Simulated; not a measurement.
# CHMgO at 6 levels of theory: results, times and hardware

CHMgO has 4 atoms, and is taken here with a charge of +1 and with spin multiplicity 1. A run at the CCSD(T)/def2-TZVPP level (108 basis functions) finished in 8.0 s, on 2 threads of an Arm Neoverse V1. Every run below took under ten seconds.

Neighbour distances: Mg–C 2.27 Å, C–O 1.17 Å, C–H 1.11 Å. Single points, run with an electronic-structure code. Settings: def2-TZVPP (108 functions). Each run used 2 threads of an Arm Neoverse V1.

| Method | Energy (hartree) | Correlation energy (hartree) | HOMO–LUMO gap (eV) | Wall time | Notes |
| --- | --- | --- | --- | --- | --- |
| PBE-D4 | −313.50256 | – | – | 0.91 s |  |
| r²SCAN-D4 | −313.65417 | – | – | 2.1 s |  |
| B3LYP-D4 | −313.76778 | – | – | 1.1 s |  |
| PBE0-D4 | −313.50757 | – | 3.29 | 1.0 s |  |
| ωB97M-V | −313.69200 | – | – | 3.9 s |  |
| CCSD(T) | −313.27020 | −0.60725 | – | 8.0 s | 3 frozen orbitals |

With matching settings and hardware, ωB97M-V took about 1.9 times as long as r²SCAN-D4, and CCSD(T) about 3.9 times.

The CCSD(T) run was launched with `dft run in.yaml --threads 2 --pin off --events-out ev --progress --plain --max-ram 4352MiB`.

Times are wall-clock times, each measured once on a shared host, where other jobs can slow it. The times of the program are those of a development build of December 2026. Unless noted, its times include a search for a lower state from other starts. The results hold for the settings shown, and need not be converged.
